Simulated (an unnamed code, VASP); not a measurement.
# Timings for In4Sb4: r²SCAN

The system is a slab of composition In4Sb4. A relaxation of the atoms at the r²SCAN level (8 atoms, 8×8×1 k mesh) needed 12 min in the unnamed code, on 1 thread of an Intel Xeon Platinum 8488C (Sapphire Rapids).

Starting cell: 8 atoms, edges of 4.692, 6.635 and 21.038 Å, angles of 90°. Relaxation of the atoms, run with VASP 6.6.1. Settings: plane waves to 450 eV with PAW (In_d, Sb); a 6×4×1 k mesh; no spin polarisation; PBE. Result: gap 0.71 eV.

Another structure of this composition, at the start: 8 atoms, edges of 4.635, 4.635 and 26.472 Å, angles of 90°. Relaxation of the atoms, computed with the unnamed code. Further output: fields on a grid. Settings: plane waves to 500 eV with PAW; an 8×8×1 k mesh; no spin polarisation. r²SCAN took 12 min on 1 thread of an Intel Xeon Platinum 8488C (Sapphire Rapids). Result: no gap.

The r²SCAN run was launched with `dft run input.yaml --threads 1 --pin off --max-ram 2560MiB --backend cpu --events-out ev --progress --plain --runs-dir out`.

Times are wall-clock times, each measured once on a shared host, where other jobs can slow it. The unnamed code was a development build of December 2026, and later builds may differ in speed. Gaps lie between the cell's highest filled and lowest empty level on the k mesh. Results belong to these settings; their convergence is not shown here.
